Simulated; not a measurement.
# The cost of calculations on CH4AsNO

CH4AsNO (SMILES OC=N[AsH2]) has 8 atoms, and is taken here as neutral and with spin multiplicity 1. A run at the CCSD(T)/def2-TZVPP level (197 basis functions) finished in 43 s, on 2 threads of an Intel Xeon 6975P-C (Granite Rapids).

Neighbour distances include: As–N 1.87 Å, C–O 1.34 Å, C–N 1.26 Å, As–H 1.52 Å. Single points, computed with an electronic-structure code. Each one ran with 2 threads of an Intel Xeon 6975P-C (Granite Rapids).

| Method | Basis | Energy (hartree) | Correlation energy (hartree) | HOMO–LUMO gap (eV) | Dipole (D) | Wall time | Notes |
| --- | --- | --- | --- | --- | --- | --- | --- |
| LDA | def2-TZVPP (197 functions) | −2401.78106 | – | 4.65 | – | 1.0 s |  |
| revPBE-D4 | def2-TZVPP (197 functions) | −2406.20820 | – | 4.79 | – | 1.4 s |  |
| B97M-V | def2-TZVPP (197 functions) | −2405.97222 | – | 5.44 | – | 4.9 s |  |
| r²SCAN-D4 | def2-TZVPP (197 functions) | −2406.31835 | – | 5.23 | 0.21 | 3.2 s | also forces |
| BHLYP-D4 | def2-TZVPP (197 functions) | −2406.30792 | – | 8.99 | – | 2.1 s |  |
| HSE06-D4 | def2-TZVPP (197 functions) | −2405.95068 | – | 6.22 | – | 2.4 s |  |
| PBE0-D4 | def2-TZVPP (197 functions) | −2405.95740 | – | 7.00 | – | 1.9 s |  |
| PBE-QIDH | def2-TZVPP (197 functions) | −2405.60323 | – | – | – | 5.5 s | 12 frozen orbitals |
| MP2 | def2-QZVPP (380 functions) | −2405.00896 | −1.19521 | – | – | 17 s | 12 frozen orbitals |
| RPA@PBE | def2-TZVPP (197 functions) | −2405.05534 | −1.35658 | – | – | 3.5 s | 12 frozen orbitals |
| CCSD(T) | def2-TZVPP (197 functions) | −2404.68402 | −0.92361 | – | – | 43 s | 12 frozen orbitals |

At the same numerical settings on the same kind of machine, PBE-QIDH/def2-TZVPP took about 5.5 times as long as LDA/def2-TZVPP, RPA@PBE/def2-TZVPP about 3.5 times and CCSD(T)/def2-TZVPP about 43 times. No ratio to LDA/def2-TZVPP is drawn for r²SCAN-D4/def2-TZVPP or MP2/def2-QZVPP, since the runs differ in settings.

The CCSD(T)/def2-TZVPP run was launched with `dft run in.yaml --threads 2 --pin off --events-out ev --progress --plain --max-ram 4352MiB`.

Each time is the wall time of a single run on a shared host, where other jobs can slow it. The times of the program are those of a development build of December 2026. Unless noted, its times include a search for a lower state from other starts. The results hold for the settings shown, and need not be converged.
